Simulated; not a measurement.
# Timings for CH2CuGaSi: HF and r²SCAN

CH2CuGaSi has 6 atoms, and is taken here with a charge of +1 and with spin multiplicity 2. A run at the r²SCAN-D4/def2-SVP level (105 basis functions) needed 7.2 s, on 2 threads of an Arm Neoverse V2. Every run below took under a minute.

Neighbour distances: Ga–Si 2.74 Å, Cu–C 1.97 Å, Si–C 1.88 Å, C–H 1.09 to 1.10 Å. Single points, computed with an electronic-structure code. Settings: unrestricted. Each run used 2 threads of an Arm Neoverse V2.
- r²SCAN-D4 (def2-SVP, 105 functions; no search from other starts): 7.2 s; energy −3893.19298 hartree
- HF (STO-3G, 52 functions): 53 s; energy −3845.45098 hartree

No cost ratio is given, since the runs differ in settings. ⟨S²⟩ of the unrestricted determinant reaches 3.10, against 0.75 for a pure spin state.

The r²SCAN-D4/def2-SVP run was launched with `dft run input.yaml --threads 2 --pin off --max-ram 4350MiB --events-out events.jsonl --progress --plain --runs-dir runs`.

Each time is the wall time of a single run on a host shared with other jobs, which makes it rough. The times of the program are those of a development build of December 2026. Unless noted, its times include a search for a lower state from other starts. Results belong to these settings; their convergence is not shown here.
